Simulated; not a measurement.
# Timings for CH6AlClNSi: revPBE, B2PLYP and more

CH6AlClNSi (SMILES N#C[SiH3].[AlH3-][Cl]) has 11 atoms, and is taken here with a charge of −1 and with spin multiplicity 1. A run at the B2PLYP/cc-pVTZ level (246 basis functions) took 52 s, on 1 thread of an Intel Xeon at 2.5 GHz (Skylake/Cascade Lake).

Neighbour distances include: Al–Cl 2.09 Å, Si–C 1.89 Å, C–N 1.15 Å, Si–H 1.45 to 1.47 Å. No bond of normal length joins CH3NSi and AlH3Cl, which come within 2.79 Å. Single points, run with an electronic-structure code. Settings: cc-pVTZ (246 functions). Each run used 1 thread of an Intel Xeon at 2.5 GHz (Skylake/Cascade Lake).
- revPBE-D3(BJ)-ATM: 24 s; energy −1088.54623 hartree
- B3LYP: 28 s; energy −1088.83039 hartree
- B2PLYP (17 frozen orbitals): 52 s; energy −1088.31831 hartree

No ratio to revPBE-D3(BJ)-ATM is drawn for B3LYP or B2PLYP, because of different settings or possibly different loads on the hosts. A busy host probably lengthened the runs of revPBE-D3(BJ)-ATM and B3LYP.

The B2PLYP run was launched with `dft run job.yaml --threads 1 --pin off --max-ram 2610MiB --events-out events.jsonl --progress --plain --runs-dir runs`.

Times are wall-clock times, each measured once on a shared host, where other jobs can slow it. The times of the program are those of a development build of December 2026. Unless noted, its times include a search for a lower state from other starts. The results hold for the settings shown, and need not be converged.
